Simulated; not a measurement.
# What r²SCAN and CCSD(T) cost for C4H4BN

C4H4BN (SMILES BC(C#C)C#N) has 10 atoms, and is taken here as neutral and with spin multiplicity 1. A run at the CCSD(T)/def2-SVP level (104 basis functions) took 6.3 s, on 2 threads of an Intel Xeon 6975P-C (Granite Rapids). Every run below took under ten seconds.

Neighbour distances include: C–N 1.16 Å, C–C 1.21 to 1.46 Å, B–C 1.60 Å, C–H 1.07 to 1.10 Å. Single points, computed with an electronic-structure code. Each one ran with 2 threads of an Intel Xeon 6975P-C (Granite Rapids).

| Method | Basis | Energy (hartree) | Correlation energy (hartree) | Wall time | Notes |
| --- | --- | --- | --- | --- | --- |
| MP2 | def2-TZVPP (242 functions) | −233.81570 | −0.90121 | 5.4 s | 6 frozen orbitals |
| CCSD(T) | def2-SVP (104 functions) | −233.46543 | −0.81470 | 6.3 s | 6 frozen orbitals |

No ratio is drawn from the two times, since the runs differ in settings.

Another geometry was used too. Neighbour distances include: C–N 1.14 Å, C–C 1.20 to 1.46 Å, B–C 1.59 Å, C–H 1.05 to 1.10 Å. Single point, computed with an electronic-structure code. Settings: def2-SVP (104 functions); no search from other starts. r²SCAN-D4 took 1.3 s on 2 threads of an Intel Xeon 6975P-C (Granite Rapids). Result: energy −233.97724 hartree, HOMO–LUMO gap 4.37 eV.

The CCSD(T)/def2-SVP run was launched with `dft run input.yaml --threads 2 --pin off --max-ram 5220MiB --events-out events.jsonl --progress --plain --runs-dir runs`.

Times are wall-clock times, each measured once on a host shared with other jobs, which makes it rough. The program was a development build of December 2026, and later builds may differ in speed. Unless noted, its times include a search for a lower state from other starts. Results belong to these settings; their convergence is not shown here.
